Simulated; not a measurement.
# How long does r²SCAN take for CH6AlGaGe?

CH6AlGaGe has 10 atoms, and is taken here as neutral and with spin multiplicity 1. A run at the r²SCAN-D4/def2-SVP level (126 basis functions) finished in 2.5 s, on 2 threads of an Arm Neoverse V2. Every run below took under ten seconds.

Neighbour distances include: Al–Ge 2.83 Å, Ga–Al 2.69 Å, Ge–C 1.81 Å, Ga–C 2.45 Å. No bond of normal length joins CH4AlGaGe, H and H, which come within 0.82 Å. Single points, run with an electronic-structure code. Each run used 2 threads of an Arm Neoverse V2.
- r²SCAN-D4 (def2-SVP, 126 functions; no search from other starts): 2.5 s; energy −4285.21131 hartree
- HF (STO-3G, 56 functions): 2.4 s; energy −4232.25979 hartree

No ratio is drawn from the two times, since the runs differ in settings.

The r²SCAN-D4/def2-SVP run was launched with `dft run input.yaml --threads 2 --pin off --max-ram 4350MiB --events-out events.jsonl --progress --plain --runs-dir runs`.

Each time is the wall time of a single run on a host shared with other jobs, which makes it rough. The program was a development build of December 2026, and later builds may differ in speed. Unless noted, its times include a search for a lower state from other starts. Results belong to these settings; their convergence is not shown here.
